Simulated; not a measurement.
The cost of calculations on SnTe

The system is a periodic cell of composition SnTe. A run at the HSE06 level (64 atoms, 1×1×1 shifted k mesh) finished in 2.1 min, on one NVIDIA H100 GPU and 4 threads of an AMD EPYC 7R13 (Zen 3). Every run below took under five minutes.

Cell: 64 atoms, space group Fm-3m, edges of 12.569 Å, angles of 90°, 31.03 Å³ per atom. Single points with forces, populations and analysis of states, computed with an electronic-structure code. Settings: a 1×1×1 shifted k mesh; no spin polarisation; symmetry off. Each run used one NVIDIA H100 GPU and 4 threads of an AMD EPYC 7R13 (Zen 3).

Method  Basis        Gap (eV)  Wall time  Notes
PBEsol  PAW, 420 eV  0.77      24 s       also stress
r²SCAN  PAW, 500 eV  0.95      30 s
HSE06   PAW, 420 eV  –         2.1 min

No ratio to PBEsol is drawn for r²SCAN or HSE06, since the runs differ in settings. At one k point in this cell, the results of HSE06 may be off.

The HSE06 run was launched with:
    dft run in.yaml --threads 4 --pin off --max-ram 42750MiB --runs-dir r --events-out ev --progress --plain --backend cuda --devices 0, --max-vram 37GiB

Each time is the wall time of a single run on a shared host, where other jobs can slow it. Other jobs may have used the GPU too. The program was a development build of December 2026, and later builds may differ in speed. Gaps are read on the k mesh, which can miss the band edges. The results hold for the settings shown, and need not be converged.
